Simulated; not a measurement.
# Cr2CdO4: results and run times by method

The system is a crystal of composition Cr2CdO4. A relaxation of cell and atoms at the r²SCAN level (14 atoms, 6×6×6 k mesh) finished in 37 min, on 1 thread of an Arm Neoverse N1.

Starting cell: 14 atoms, space group Fd-3m, edges of 6.104 Å, angles of 60°, 11.49 Å³ per atom. Relaxations of cell and atoms, computed with an electronic-structure code. Further output: populations. Settings: a 6×6×6 k mesh; spin-polarised.

| Method | Basis | Relaxed volume (Å³/atom) | Gap (eV) | Wall time | Hardware |
| --- | --- | --- | --- | --- | --- |
| PBE | PAW, 420 eV | 11.65 | 1.19 | 12 min | 1 thread, Arm Neoverse V2 |
| r²SCAN | PAW, 500 eV | 11.38 | 2.18 | 37 min | 1 thread, Arm Neoverse N1 |

No ratio is drawn from the two times, since the runs differ in hardware and settings.

The r²SCAN run was launched with `dft run input.yaml --threads 1 --pin off --max-ram 2560MiB --backend cpu --events-out ev --progress --plain --runs-dir out`.

Times are wall-clock times, each measured once on a host shared with other jobs, which makes it rough. The times of the program are those of a development build of December 2026. With spin, its times can include a search for a lower state. Gaps are read on the k mesh, which can miss the band edges. Some runs may not have reached the lowest state. Results belong to these settings; their convergence is not shown here.
